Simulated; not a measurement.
# SrAl47N48 at 2 levels of theory: results, times and hardware

The system is a supercell of composition SrAl47N48 with a charge of +1 per cell. A run at the HSE06 level (96 atoms, 1×1×1 shifted k mesh) needed 31 s, on one NVIDIA GB200 GPU and 8 threads of an Arm Neoverse V2. Every run below took under a minute.

Cell: 96 atoms, edges of 9.341, 10.787 and 9.967 Å, angles of 90°, 10.46 Å³ per atom. Single point with forces, populations and analysis of states, computed with an electronic-structure code. Settings: plane waves to 420 eV with PAW; a 1×1×1 shifted k mesh; spin-polarised; symmetry off. HSE06 took 31 s on one NVIDIA GB200 GPU and 8 threads of an Arm Neoverse V2. Result: gap 0.60 eV, largest force 1.021 eV/Å, net moment 2.00 μB.

At one k point in this cell, the results of HSE06 may be off. The forces show that the atoms are well away from equilibrium.

Starting cell: 96 atoms, edges of 9.341, 10.787 and 9.967 Å, angles of 90°, 10.46 Å³ per atom. Its atoms' positions may differ from those above. Relaxation of the atoms, computed with an electronic-structure code. Further output: populations. Settings: plane waves to 420 eV with PAW; a 1×1×1 shifted k mesh; spin-polarised; symmetry off. PBEsol took 7.7 s on one NVIDIA GB200 GPU and 8 threads of an Arm Neoverse V2. Result: gap 0.10 eV, net moment 2.00 μB.

The HSE06 run was launched with `dft run in.yaml --threads 8 --pin off --max-ram 118750MiB --runs-dir r --events-out ev --progress --plain --backend cuda --devices 0, --max-vram 170GiB`.

Each time is the wall time of a single run on a host shared with other jobs, which makes it rough. Other jobs may have used the GPU too. The program was a development build of December 2026, and later builds may differ in speed. With spin, its times can include a search for a lower state. Gaps lie between the cell's highest filled and lowest empty level on the k mesh. The results hold for the settings shown, and need not be converged.
